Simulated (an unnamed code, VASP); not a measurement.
# CaLa8Ga7O24: results and run times by method

The system is a supercell of composition CaLa8Ga7O24. A run at the HSE06 level (40 atoms, 1×1×1 shifted k mesh) needed 48 s in the unnamed code, on one NVIDIA GB300 GPU and 8 threads of an Arm Neoverse V2.

Cell: 40 atoms, edges of 7.729 Å, angles of 90°, 11.54 Å³ per atom. Single point with forces, populations and analysis of states, run with the unnamed code. Settings: plane waves to 420 eV with PAW; a 1×1×1 shifted k mesh; spin-polarised; symmetry off. HSE06 took 48 s on one NVIDIA GB300 GPU and 8 threads of an Arm Neoverse V2. Result: gap 0.48 eV, largest force 0.291 eV/Å, net moment 1.00 μB.

At one k point in this cell, the results of HSE06 may be off.

The cell is the same as above. Single point with forces, stress and populations, run with VASP 6.6.1. Settings: plane waves to 520 eV with PAW (Ca_sv, Ga_d, La, O); a 1×1×1 shifted k mesh; spin-polarised; symmetry off. PBEsol result: pressure 9.6 GPa, largest force 0.166 eV/Å.

The HSE06 run was launched with `dft run in.yaml --threads 8 --pin off --max-ram 118750MiB --runs-dir r --events-out ev --progress --plain --backend cuda --devices 0,`.

Times are wall-clock times, each measured once on a shared host, where other jobs can slow it. Other jobs may have used the GPU too. The times of the unnamed code are those of a development build of December 2026. With spin, its times can include a search for a lower state. Gaps lie between the cell's highest filled and lowest empty level on the k mesh. The 1×1×1 mesh is coarse, and a denser one would cost more. Results belong to these settings; their convergence is not shown here.
